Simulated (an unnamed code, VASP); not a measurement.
# How long does r²SCAN take for BBiSb2?

The system is a crystal of composition BBiSb2. A relaxation of cell and atoms at the r²SCAN+rVV10 level (8 atoms, 12×12×2 k mesh) took 2.2 h in VASP, with 1 MPI rank on an Intel Xeon (Emerald Rapids).

Starting cell: 8 atoms, space group P6_3/mmc, edges of 3.581, 3.581 and 16.094 Å, angles of 90°, 90° and 120°, 22.35 Å³ per atom. Relaxation of cell and atoms, run with VASP 6.6.1. Settings: plane waves to 550 eV with PAW (B, Bi_d, Sb); a 12×12×2 k mesh; no spin polarisation. r²SCAN+rVV10 took 2.2 h with 1 MPI rank on an Intel Xeon (Emerald Rapids). Result: relaxed volume 22.70 Å³/atom, no gap.

The time of r²SCAN+rVV10 includes a first relaxation with PBE, which took 14 min.

Starting cell: 8 atoms, space group P1, edges of 3.613, 3.611 and 16.200 Å, angles of 90.1°, 90.7° and 120.1°, 22.87 Å³ per atom. Relaxation of cell and atoms, computed with the unnamed code. Settings: plane waves to 420 eV with PAW; a 6×6×2 k mesh; no spin polarisation; PBEsol. Result: relaxed volume 22.26 Å³/atom, no gap.

Each step of the r²SCAN+rVV10 run was launched with `mpirun -np 1 vasp_std > vasp.out`.

Times are wall-clock times, each measured once on a shared host, where other jobs can slow it. The unnamed code was a development build of December 2026. The results hold for the settings shown, and need not be converged.
